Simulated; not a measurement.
# What PBE and CCSD(T) cost for B10Si

B10Si has 11 atoms, and is taken here with a charge of +1 and with spin multiplicity 2. A run at the CCSD(T)/def2-SVP level (158 basis functions) finished in 2.1 min, on 4 threads of an Arm Neoverse V1, building on an earlier run.

Neighbour distances: B–Si 1.96 to 2.17 Å, B–B 1.54 to 1.96 Å. Single points, run with an electronic-structure code. Settings: unrestricted; no search from other starts. Hardware for each run: 4 threads of an Arm Neoverse V1.

| Method | Basis | Energy (hartree) | Correlation energy (hartree) | Wall time | Notes |
| --- | --- | --- | --- | --- | --- |
| PBE-D4 | def2-TZVP (347 functions) | −537.05498 | – | 30 s | started from an earlier run |
| PBE0-D4 | def2-TZVP (347 functions) | −537.10151 | – | 4.8 min |  |
| CCSD(T) | def2-SVP (158 functions) | −535.88168 | −0.98763 | 2.1 min | 15 frozen orbitals; started from an earlier run |

No ratio to PBE-D4/def2-TZVP is drawn for PBE0-D4/def2-TZVP or CCSD(T)/def2-SVP, since the runs differ in settings.

The CCSD(T)/def2-SVP run was launched with `dft run in.yaml --threads 4 --pin off --events-out ev --progress --plain --max-ram 4787MiB`.

Times are wall-clock times, each measured once on a shared host, where other jobs can slow it. The program was a development build of December 2026, and later builds may differ in speed. The results hold for the settings shown, and need not be converged.
